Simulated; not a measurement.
# How long does CCSD(T) take for CH3F2LiSi?

CH3F2LiSi has 8 atoms, and is taken here as neutral and with spin multiplicity 1. A run at the CCSD(T)/def2-TZVP level (162 basis functions) finished in 46 s, on 2 threads of an Arm Neoverse V1.

Neighbour distances include: Si–F 1.62 to 1.73 Å, Si–C 1.78 Å, Li–Si 2.52 Å, Li–F 1.84 Å. Single points, run with an electronic-structure code. Each run used 2 threads of an Arm Neoverse V1.
- PBE0 (def2-TZVPD, 204 functions; also forces): 6.6 s; energy −536.49199 hartree, HOMO–LUMO gap 5.03 eV, dipole 4.67 D
- CCSD(T) (def2-TZVP, 162 functions; 8 frozen orbitals): 46 s; energy −536.01719 hartree, correlation energy −0.88278 hartree

No ratio is drawn from the two times, since the runs differ in settings.

Another geometry was used too. Neighbour distances include: Si–F 1.62 to 1.70 Å, Si–C 1.83 Å, Li–Si 2.55 Å, Li–F 1.96 Å. Single point, computed with an electronic-structure code. Settings: def2-SVP (84 functions); no search from other starts. r²SCAN-D4 took 1.7 s on 2 threads of an Arm Neoverse V1. Result: energy −536.31717 hartree.

The CCSD(T)/def2-TZVP run was launched with `dft run input.yaml --threads 2 --pin off --max-ram 4350MiB --events-out events.jsonl --progress --plain --runs-dir runs`.

Times are wall-clock times, each measured once on a shared host, where other jobs can slow it. The program was a development build of December 2026, and later builds may differ in speed. Unless noted, its times include a search for a lower state from other starts. Results belong to these settings; their convergence is not shown here.
